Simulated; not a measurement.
# Timings for WIn31O48: PBEsol and HSE06

The system is a supercell of composition WIn31O48 with a charge of +3 per cell. A run at the HSE06 level (80 atoms, 1×1×1 shifted k mesh) took 40 s, on one NVIDIA GB300 GPU and 8 threads of an Arm Neoverse V2. Every run below took under a minute.

Cell: 80 atoms, edges of 10.161 Å, angles of 90°, 13.12 Å³ per atom. Single point with forces, populations and analysis of states, computed with an electronic-structure code. Settings: plane waves to 420 eV with PAW; a 1×1×1 shifted k mesh; no spin polarisation; symmetry off. HSE06 took 40 s on one NVIDIA GB300 GPU and 8 threads of an Arm Neoverse V2. Result: gap 3.57 eV, largest force 0.498 eV/Å.

Starting cell: 80 atoms, edges of 10.161 Å, angles of 90°, 13.12 Å³ per atom. Its atoms' positions may differ from those above. Relaxation of the atoms, run with an electronic-structure code. Further output: populations. Settings: plane waves to 420 eV with PAW; a 1×1×1 shifted k mesh; no spin polarisation; symmetry off. PBEsol took 11 s on one NVIDIA GB300 GPU and 8 threads of an Arm Neoverse V2. Result: gap 2.09 eV.

The HSE06 run was launched with `dft run in.yaml --threads 8 --pin off --max-ram 118750MiB --runs-dir r --events-out ev --progress --plain --backend cuda --devices 0,`.

Times are wall-clock times, each measured once on a shared host, where other jobs can slow it. Other jobs may have used the GPU too. The times of the program are those of a development build of December 2026. Gaps lie between the cell's highest filled and lowest empty level on the k mesh. The results hold for the settings shown, and need not be converged.
